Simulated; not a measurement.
# How long does CCSD(T) take for MgBNH4?

MgBNH4 has 7 atoms, and is taken here as neutral and with spin multiplicity 1. A run at the CCSD(T)/def2-TZVPP level (150 basis functions) needed 21 s, on 2 threads of an Arm Neoverse V2. Every run below took under a minute.

Neighbour distances: B–N 1.23 Å, N–H 0.99 Å, B–H 1.17 Å, H–H 0.75 Å. No bond of normal length joins BNH2, Mg and H2, which come within 2.32 Å. Single points, computed with an electronic-structure code. Settings: def2-TZVPP (150 functions). Hardware for each run: 2 threads of an Arm Neoverse V2.
- PBE-D4: 1.1 s; energy −281.83844 hartree
- r²SCAN-D4: 2.5 s; energy −281.98837 hartree
- B3LYP-D4: 1.4 s; energy −282.12109 hartree
- PBE0-D4: 1.4 s; energy −281.86291 hartree, HOMO–LUMO gap 4.45 eV
- ωB97M-V: 5.5 s; energy −282.02366 hartree
- CCSD(T) (3 frozen orbitals): 21 s; energy −281.64010 hartree, correlation energy −0.57430 hartree

With matching settings and hardware, r²SCAN-D4 took about 2.2 times as long as PBE-D4, ωB97M-V about 5.0 times and CCSD(T) about 19 times.

The CCSD(T) run was launched with `dft run in.yaml --threads 2 --pin off --events-out ev --progress --plain --max-ram 4352MiB`.

Each time is the wall time of a single run on a shared host, where other jobs can slow it. The program was a development build of December 2026, and later builds may differ in speed. Unless noted, its times include a search for a lower state from other starts. The results hold for the settings shown, and need not be converged.
